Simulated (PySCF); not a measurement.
# What BLYP and CAM-B3LYP cost for C2H2EuO4

C2H2EuO4 has 9 atoms, and is taken here with a charge of +1 and with spin multiplicity 1. A run at the CAM-B3LYP level (127 basis functions) finished in 12 s in PySCF, on 2 threads of an Arm Neoverse V1, building on an earlier run. Every run below took under a minute.

Neighbour distances: Eu–O 2.29 Å, Eu–C 2.64 Å, C–O 1.29 Å, C–H 1.11 Å. Single points with forces, computed with PySCF 2.14.0. Settings: Eu lcecp-1-SVP with ECP52, O def2-SVP, C def2-SVP, H def2-SVP (127 functions); density fitting; 6 f electrons in the core, outside the multiplicity; started from an earlier run. Hardware for each run: 2 threads of an Arm Neoverse V1.

| Method | Energy (hartree) | HOMO–LUMO gap (eV) | Wall time |
| --- | --- | --- | --- |
| BLYP | −413.20052 | 4.28 | 9.3 s |
| M06-L | −413.25136 | 5.59 | 15 s |
| CAM-B3LYP | −413.11373 | 9.06 | 12 s |
| TPSSh | −413.29118 | 5.76 | 13 s |

No ratio to BLYP is drawn for M06-L, CAM-B3LYP or TPSSh, because of a start from an earlier run.

The CAM-B3LYP run was launched with `OMP_NUM_THREADS=2 python run.py`.

Times are wall-clock times, each measured once on a shared host, where other jobs can slow it. The results hold for the settings shown, and need not be converged.
